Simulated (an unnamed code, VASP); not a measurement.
What r²SCAN cost for MoTe2

The system is a crystal of composition MoTe2. A relaxation of cell and atoms at the r²SCAN+rVV10 level (6 atoms, 6×6×6 k mesh) took 3.7 h in VASP, with 1 MPI rank on an AMD EPYC (Zen 5).

Starting cell: 6 atoms, space group Fddd, edges of 6.872, 5.959 and 5.237 Å, angles of 75.4°, 57.1° and 47.5°, 21.73 Å³ per atom. Relaxation of cell and atoms, run with VASP 6.6.1. Settings: plane waves to 550 eV with PAW (Mo_sv, Te); a 6×6×6 k mesh; no spin polarisation. r²SCAN+rVV10 took 3.7 h with 1 MPI rank on an AMD EPYC (Zen 5). Result: relaxed volume 22.47 Å³/atom, no gap.

The time of r²SCAN+rVV10 includes a first relaxation with PBE, which took 80 min.

Starting cell: 6 atoms, space group Fddd, edges of 7.421, 6.231 and 5.793 Å, angles of 76.1°, 54.6° and 49.3°, 26.88 Å³ per atom. Relaxation of cell and atoms, run with the unnamed code. Further output: fields on a grid. Settings: plane waves to 420 eV with PAW; a 4×4×4 k mesh; no spin polarisation; PBEsol. Result: relaxed volume 21.73 Å³/atom, no gap.

Each step of the r²SCAN+rVV10 run was launched with:
    mpirun -np 1 vasp_std > vasp.out

Each time is the wall time of a single run on a host shared with other jobs, which makes it rough. Results belong to these settings; their convergence is not shown here.
